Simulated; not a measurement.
# What HF and r²SCAN cost for CH2MgS

CH2MgS has 5 atoms, and is taken here as neutral and with spin multiplicity 1. A run at the r²SCAN-D4/def2-SVP level (60 basis functions) needed 1.7 s, on 1 thread of an Arm Neoverse V1.

Neighbour distances: C–S 1.52 Å, Mg–C 2.27 Å, Mg–H 1.64 Å. Single points, run with an electronic-structure code. Each run used 1 thread of an Arm Neoverse V1.

| Method | Basis | Energy (hartree) | Wall time | Notes |
| --- | --- | --- | --- | --- |
| r²SCAN-D4 | def2-SVP (60 functions) | −637.14649 | 1.7 s | no search from other starts |
| HF | STO-3G (25 functions) | −628.69709 | 0.12 s |  |

No cost ratio is given, since the runs differ in settings.

The r²SCAN-D4/def2-SVP run was launched with `dft run input.yaml --threads 1 --pin off --max-ram 2610MiB --events-out events.jsonl --progress --plain --runs-dir runs`.

Times are wall-clock times, each measured once on a shared host, where other jobs can slow it. The times of the program are those of a development build of December 2026. Unless noted, its times include a search for a lower state from other starts. Results belong to these settings; their convergence is not shown here.
